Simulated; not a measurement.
# Timings for C3H4N: PBE, CCSD(T) and more

C3H4N has 8 atoms, and is taken here with a charge of +1 and with spin multiplicity 1. A run at the CCSD(T)/def2-TZVPP level (180 basis functions) finished in 40 s, on 2 threads of an Arm Neoverse V1.

Neighbour distances: C–N 1.14 Å, C–C 1.34 to 1.40 Å, N–H 1.01 Å, C–H 1.08 to 1.09 Å. Single points, run with an electronic-structure code. Settings: def2-TZVPP (180 functions). Each run used 2 threads of an Arm Neoverse V1.

| Method | Energy (hartree) | Correlation energy (hartree) | HOMO–LUMO gap (eV) | Wall time | Notes |
| --- | --- | --- | --- | --- | --- |
| PBE-D4 | −170.99589 | – | – | 1.5 s |  |
| r²SCAN-D4 | −171.10738 | – | – | 3.2 s |  |
| B3LYP-D4 | −171.22210 | – | – | 2.3 s |  |
| PBE0-D4 | −171.00308 | – | 6.63 | 2.2 s |  |
| ωB97M-V | −171.13964 | – | – | 6.5 s |  |
| CCSD(T) | −170.84558 | −0.69589 | – | 40 s | 4 frozen orbitals |

On like hardware and at like settings, r²SCAN-D4 took about 2.1 times as long as PBE-D4, ωB97M-V about 4.3 times and CCSD(T) about 27 times.

The CCSD(T) run was launched with `dft run in.yaml --threads 2 --pin off --events-out ev --progress --plain --max-ram 4352MiB`.

Times are wall-clock times, each measured once on a shared host, where other jobs can slow it. The program was a development build of December 2026, and later builds may differ in speed. Unless noted, its times include a search for a lower state from other starts. The results hold for the settings shown, and need not be converged.
